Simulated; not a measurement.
# Ca2Si: results and run times by method

Ca2Si has 3 atoms, and is taken here with a charge of −1 and with spin multiplicity 2. A run at the RPA@PBE/def2-TZVPD level (115 basis functions) needed 3.7 s, on 4 threads of an Arm Neoverse V1, building on an earlier run. Every run below took under a minute.

Neighbour distances: Ca–Ca 3.64 Å, Ca–Si 2.75 Å. Single points, computed with an electronic-structure code. Settings: unrestricted; no search from other starts. Hardware for each run: 4 threads of an Arm Neoverse V1.

| Method | Basis | Energy (hartree) | Correlation energy (hartree) | Wall time | Notes |
| --- | --- | --- | --- | --- | --- |
| PBE-D4 | def2-TZVPD (115 functions) | −1644.05152 | – | 4.0 s | started from an earlier run |
| r²SCAN-D4 | def2-TZVPD (115 functions) | −1644.52590 | – | 17 s | started from an earlier run |
| HF | STO-3G (35 functions) | −1625.34716 | – | 0.90 s |  |
| CAM-B3LYP-D4 | def2-TZVPD (115 functions) | −1644.67005 | – | 13 s | started from an earlier run |
| PBE0-D4 | x2c-TZVPPall (114 functions) | −1650.54002 | – | 9.5 s | also forces |
| ωB97M-V | def2-TZVPD (115 functions) | −1644.53292 | – | 22 s | started from an earlier run |
| B2PLYP | def2-TZVPD (115 functions) | −1644.19300 | – | 16 s | 15 frozen orbitals; started from an earlier run |
| MP2 | def2-TZVPD (115 functions) | −1642.89376 | −0.47978 | 5.5 s | 15 frozen orbitals; started from an earlier run |
| RPA@PBE | def2-TZVPD (115 functions) | −1643.22751 | −0.89705 | 3.7 s | 15 frozen orbitals; started from an earlier run |

No ratio to PBE-D4/def2-TZVPD is drawn for the higher levels, because of different settings or a start from an earlier run. The highest filled level lies above zero in at least one run, where the extra charge is then held only by the finite basis. ⟨S²⟩ of the unrestricted determinant reaches 2.30, against 0.75 for a pure spin state.

The RPA@PBE/def2-TZVPD run was launched with `dft run in.yaml --threads 4 --pin off --events-out ev --progress --plain --max-ram 3916MiB`.

Each time is the wall time of a single run on a host shared with other jobs, which makes it rough. The program was a development build of December 2026, and later builds may differ in speed. Results belong to these settings; their convergence is not shown here.
